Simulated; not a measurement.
# The cost of calculations on TlF2

TlF2 has 3 atoms, and is taken here with a charge of −1 and with spin multiplicity 1. A run at the CCSD(T)/def2-TZVPPD level (136 basis functions) needed 5.5 s, on 4 threads of an Arm Neoverse V1, building on an earlier run.

Neighbour distances: Tl–F 2.21 Å. Single points, computed with an electronic-structure code. Settings: no search from other starts; core potential. Each one ran with 4 threads of an Arm Neoverse V1.

| Method | Basis | Energy (hartree) | Correlation energy (hartree) | HOMO–LUMO gap (eV) | Wall time | Notes |
| --- | --- | --- | --- | --- | --- | --- |
| LDA | def2-TZVPD (136 functions) | −370.92803 | – | 3.60 | 0.45 s | started from an earlier run |
| PBE-D4 | def2-TZVPD (136 functions) | −372.28639 | – | 3.51 | 0.70 s | started from an earlier run |
| r²SCAN-D4 | def2-TZVPD (136 functions) | −372.42819 | – | 4.08 | 1.6 s | started from an earlier run; also forces |
| HF | def2-TZVPD (136 functions) | −370.57189 | – | 9.20 | 0.45 s | started from an earlier run |
| BHLYP-D4 | def2-TZVPD (136 functions) | −372.22508 | – | 6.71 | 1.0 s | started from an earlier run |
| HSE06-D4 | def2-TZVPD (136 functions) | −372.22437 | – | 4.49 | 1.0 s | started from an earlier run |
| PBE0-D4 | def2-TZVPD (136 functions) | −372.23352 | – | 5.20 | 0.90 s | started from an earlier run |
| B2PLYP | def2-SVPD (78 functions) | −371.74508 | – | – | 1.0 s | 6 frozen orbitals |
| MP2 | def2-TZVPD (136 functions) | −371.48574 | −0.91384 | – | 0.85 s | 6 frozen orbitals; started from an earlier run |
| RPA@PBE | def2-TZVPD (136 functions) | −371.77918 | −1.26510 | – | 1.6 s | 6 frozen orbitals; started from an earlier run |
| CCSD(T) | def2-TZVPPD (136 functions) | −371.47839 | −0.90649 | – | 5.5 s | 6 frozen orbitals; started from an earlier run |

No ratio to PBE-D4/def2-TZVPD is drawn for the higher levels, because of different settings or a start from an earlier run.

The CCSD(T)/def2-TZVPPD run was launched with `dft run in.yaml --threads 4 --pin off --events-out ev --progress --plain --max-ram 3916MiB`.

Each time is the wall time of a single run on a shared host, where other jobs can slow it. The program was a development build of December 2026, and later builds may differ in speed. The results hold for the settings shown, and need not be converged.
